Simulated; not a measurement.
# What HF and r²SCAN cost for C3H10FNSi2

C3H10FNSi2 (SMILES F[SiH]([SiH3])NC1CC1) has 17 atoms, and is taken here as neutral and with spin multiplicity 1. A run at the r²SCAN-D4/def2-SVP level (156 basis functions) took 4.8 s, on 2 threads of an Intel Xeon at 2.7 GHz. Every run below took under ten seconds.

Neighbour distances include: Si–Si 2.30 Å, Si–F 1.62 Å, Si–N 1.72 Å, C–N 1.42 Å. Single points, run with an electronic-structure code. Each run used 2 threads of an Intel Xeon at 2.7 GHz.

| Method | Basis | Energy (hartree) | Wall time | Notes |
| --- | --- | --- | --- | --- |
| r²SCAN-D4 | def2-SVP (156 functions) | −853.35738 | 4.8 s | no search from other starts |
| HF | STO-3G (53 functions) | −841.03395 | 0.59 s |  |

No ratio is drawn from the two times, since the runs differ in settings.

The r²SCAN-D4/def2-SVP run was launched with `dft run input.yaml --threads 2 --pin off --max-ram 5220MiB --events-out events.jsonl --progress --plain --runs-dir runs`.

Each time is the wall time of a single run on a shared host, where other jobs can slow it. The times of the program are those of a development build of December 2026. Unless noted, its times include a search for a lower state from other starts. Results belong to these settings; their convergence is not shown here.
